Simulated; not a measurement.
# How long does ωB97M-V take for C2H5F3OSn?

C2H5F3OSn has 12 atoms, and is taken here with a charge of −1 and with spin multiplicity 2. A run at the ωB97M-V/def2-SVPD level (204 basis functions) needed 7.8 min, on 4 threads of an Arm Neoverse V1. Every run below took under ten minutes.

Neighbour distances include: Sn–O 1.98 Å, C–F 1.33 to 1.34 Å, C–O 1.39 Å, C–C 1.52 Å. Single points with forces, computed with an electronic-structure code. Settings: unrestricted. Each run used 4 threads of an Arm Neoverse V1.

| Method | Basis | Energy (hartree) | Wall time | Notes |
| --- | --- | --- | --- | --- |
| r²SCAN50-D4 | STO-3G (62 functions) | −6412.91514 | 5.5 s |  |
| ωB97M-V | def2-SVPD (204 functions) | −667.72868 | 7.8 min | core potential |

No ratio is drawn from the two times, since the runs differ in settings.

The ωB97M-V/def2-SVPD run was launched with `dft run in.yaml --threads 4 --pin off --events-out ev --progress --plain --max-ram 11315MiB`.

Times are wall-clock times, each measured once on a host shared with other jobs, which makes it rough. The times of the program are those of a development build of December 2026. Unless noted, its times include a search for a lower state from other starts. The results hold for the settings shown, and need not be converged.
